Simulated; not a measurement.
# C5H6S2 at 2 levels of theory: results, times and hardware

C5H6S2 (SMILES Cc1ccsc1S) has 13 atoms, and is taken here as neutral and with spin multiplicity 3, which need not be its ground state. A run at the PBE0/def2-SVPD level (202 basis functions) needed 16 s, on 4 threads of an Arm Neoverse V1.

Neighbour distances: C–S 1.71 to 1.76 Å, C–C 1.37 to 1.49 Å, S–H 1.35 Å, C–H 1.09 to 1.10 Å. Single point, run with an electronic-structure code. Settings: def2-SVPD (202 functions); unrestricted. PBE0 took 16 s on 4 threads of an Arm Neoverse V1. Result: energy −989.50734 hartree.

Another geometry was used too. Neighbour distances: C–S 1.72 to 1.76 Å, C–C 1.35 to 1.49 Å, S–H 1.33 Å, C–H 1.07 to 1.09 Å. Single point, computed with an electronic-structure code. Settings: def2-SVP (136 functions); unrestricted; no search from other starts. r²SCAN-D4 took 4.8 s on 4 threads of an Arm Neoverse V1. Result: energy −989.83513 hartree.

The PBE0/def2-SVPD run was launched with `dft run input.yaml --threads 4 --pin off --max-ram 7830MiB --events-out events.jsonl --progress --plain --runs-dir runs`.

Times are wall-clock times, each measured once on a shared host, where other jobs can slow it. The program was a development build of December 2026, and later builds may differ in speed. Unless noted, its times include a search for a lower state from other starts. Results belong to these settings; their convergence is not shown here.
